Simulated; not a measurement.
# How long does CCSD(T) take for CH3BFI?

CH3BFI (SMILES FCBI) has 7 atoms, and is taken here as neutral and with spin multiplicity 1. A run at the CCSD(T)/def2-TZVPP level (185 basis functions) took 89 s, on 2 threads of an Arm Neoverse V2. Every run below took under five minutes.

Neighbour distances include: B–I 2.10 Å, C–F 1.38 Å, B–C 1.55 Å, C–H 1.10 Å. Single points, computed with an electronic-structure code. Settings: core potential. Each one ran with 2 threads of an Arm Neoverse V2.

| Method | Basis | Energy (hartree) | Correlation energy (hartree) | HOMO–LUMO gap (eV) | Dipole (D) | Wall time | Notes |
| --- | --- | --- | --- | --- | --- | --- | --- |
| BLYP-D4 | def2-TZVPP (185 functions) | −462.29900 | – | 3.63 | – | 1.8 s |  |
| revPBE-D4 | def2-TZVPP (185 functions) | −462.38749 | – | 3.67 | – | 1.8 s |  |
| B97M-V | def2-TZVPP (185 functions) | −462.34547 | – | 4.23 | – | 9.0 s |  |
| r²SCAN-D4 | def2-TZVPP (185 functions) | −462.41914 | – | 4.18 | 1.77 | 4.3 s | also forces |
| BHLYP-D4 | def2-TZVPP (185 functions) | −462.27073 | – | 7.67 | – | 3.2 s |  |
| HSE06-D4 | def2-TZVPP (185 functions) | −462.21284 | – | 4.89 | – | 2.5 s |  |
| PBE0-D4 | def2-TZVPP (185 functions) | −462.22291 | – | 5.66 | – | 2.4 s |  |
| PBE-QIDH | def2-TZVPP (185 functions) | −462.04410 | – | – | – | 4.7 s | 7 frozen orbitals |
| MP2 | def2-QZVPP (343 functions) | −461.70955 | −1.22622 | – | – | 14 s | 7 frozen orbitals |
| RPA@PBE | def2-TZVPP (185 functions) | −461.88290 | −1.45266 | – | – | 4.6 s | 7 frozen orbitals |
| CCSD(T) | def2-TZVPP (185 functions) | −461.50994 | −1.03504 | – | – | 89 s | 7 frozen orbitals |

On like hardware and at like settings, PBE-QIDH/def2-TZVPP took about 2.6 times as long as BLYP-D4/def2-TZVPP, RPA@PBE/def2-TZVPP about 2.6 times and CCSD(T)/def2-TZVPP about 49 times. No ratio to BLYP-D4/def2-TZVPP is drawn for r²SCAN-D4/def2-TZVPP or MP2/def2-QZVPP, since the runs differ in settings.

The CCSD(T)/def2-TZVPP run was launched with `dft run in.yaml --threads 2 --pin off --events-out ev --progress --plain --max-ram 4352MiB`.

Each time is the wall time of a single run on a host shared with other jobs, which makes it rough. The times of the program are those of a development build of December 2026. Unless noted, its times include a search for a lower state from other starts. The results hold for the settings shown, and need not be converged.
